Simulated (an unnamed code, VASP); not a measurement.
How long does r²SCAN take for LiH3O2?

The system is a crystal of composition LiH3O2. A relaxation of cell and atoms at the r²SCAN+rVV10 level (6 atoms, 12×12×6 k mesh) took 66 min in VASP, with 1 MPI rank on an Intel Xeon Platinum 8259CL (Cascade Lake).

Starting cell: 6 atoms, space group P-3m1, edges of 3.348, 3.348 and 3.935 Å, angles of 90°, 90° and 120°, 6.37 Å³ per atom. Relaxation of cell and atoms, run with VASP 6.6.1. Settings: plane waves to 830 eV with PAW (H, Li_sv, O); a 12×12×6 k mesh; no spin polarisation. r²SCAN+rVV10 took 66 min with 1 MPI rank on an Intel Xeon Platinum 8259CL (Cascade Lake). Result: relaxed volume 6.15 Å³/atom, gap 6.45 eV.

The time of r²SCAN+rVV10 includes a first relaxation with PBE, which took 8.4 min.

Starting cell: 6 atoms, space group P-3m1, edges of 3.410, 3.410 and 3.948 Å, angles of 90°, 90° and 120°, 6.63 Å³ per atom. Relaxation of cell and atoms, run with the unnamed code. Settings: plane waves to 420 eV with PAW; a 12×12×6 k mesh; no spin polarisation; PBE. Result: relaxed volume 6.61 Å³/atom, gap 5.38 eV.

Each step of the r²SCAN+rVV10 run was launched with:
    mpirun -np 1 vasp_std > vasp.out

Each time is the wall time of a single run on a shared host, where other jobs can slow it. The unnamed code was a development build of December 2026. Gaps are read on the k mesh, which can miss the band edges. The results hold for the settings shown, and need not be converged.
